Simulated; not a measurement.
# How long does RPA@PBE take for MgO2?

MgO2 has 3 atoms, and is taken here with a charge of −1 and with spin multiplicity 2. A run at the RPA@PBE/def2-TZVPD level (115 basis functions) finished in 2.8 s, on 4 threads of an Arm Neoverse V1, building on an earlier run.

Neighbour distances: Mg–O 1.84 Å. Single points, computed with an electronic-structure code. Settings: def2-TZVPD (115 functions); unrestricted; started from an earlier run. Each one ran with 4 threads of an Arm Neoverse V1.

| Method | Energy (hartree) | Correlation energy (hartree) | Wall time | Notes |
| --- | --- | --- | --- | --- |
| PBE-D4 | −350.31010 | – | 3.6 s | no search from other starts |
| B97M-V | −350.47921 | – | 19 s | no search from other starts |
| r²SCAN-D4 | −350.47607 | – | 15 s | no search from other starts |
| HF | −349.36314 | – | 0.95 s | no search from other starts |
| B3LYP-D4 | −350.59916 | – | 2.8 s | no search from other starts |
| PBE0-D4 | −350.29461 | – | 25 s |  |
| B2PLYP | −350.40732 | – | 8.5 s | 3 frozen orbitals; no search from other starts |
| MP2 | −349.96081 | −0.59766 | 1.2 s | 3 frozen orbitals; no search from other starts |
| RPA@PBE | −350.36471 | −1.10670 | 2.8 s | 3 frozen orbitals; no search from other starts |

No ratio to PBE-D4 is drawn for the higher levels, because of different settings or a start from an earlier run. The highest filled level lies above zero in at least one run, where the extra charge is then held only by the finite basis. ⟨S²⟩ of the unrestricted determinant reaches 1.59, against 0.75 for a pure spin state.

The RPA@PBE run was launched with `dft run in.yaml --threads 4 --pin off --events-out ev --progress --plain --max-ram 3916MiB`.

Each time is the wall time of a single run on a shared host, where other jobs can slow it. The program was a development build of December 2026, and later builds may differ in speed. Unless noted, its times include a search for a lower state from other starts. The results hold for the settings shown, and need not be converged.
